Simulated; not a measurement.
# How long does r²SCAN take for C5H5F3O?

C5H5F3O (SMILES C=C(F)OC(=C)C(F)F) has 14 atoms, and is taken here as neutral and with spin multiplicity 1. A run at the r²SCAN-D4/def2-SVP level (151 basis functions) finished in 2.1 s, on 4 threads of an Arm Neoverse V1. Every run below took under ten seconds.

Neighbour distances: C–F 1.35 to 1.36 Å, C–O 1.34 to 1.38 Å, C–C 1.32 to 1.52 Å, C–H 1.07 to 1.10 Å. Single points, computed with an electronic-structure code. Hardware for each run: 4 threads of an Arm Neoverse V1.

| Method | Basis | Energy (hartree) | Wall time | Notes |
| --- | --- | --- | --- | --- |
| r²SCAN-D4 | def2-SVP (151 functions) | −567.52192 | 2.1 s | no search from other starts |
| HF | STO-3G (50 functions) | −557.80250 | 0.22 s |  |

No cost ratio is given, since the runs differ in settings.

The r²SCAN-D4/def2-SVP run was launched with `dft run input.yaml --threads 4 --pin off --max-ram 7830MiB --events-out events.jsonl --progress --plain --runs-dir runs`.

Times are wall-clock times, each measured once on a host shared with other jobs, which makes it rough. The times of the program are those of a development build of December 2026. Unless noted, its times include a search for a lower state from other starts. Results belong to these settings; their convergence is not shown here.
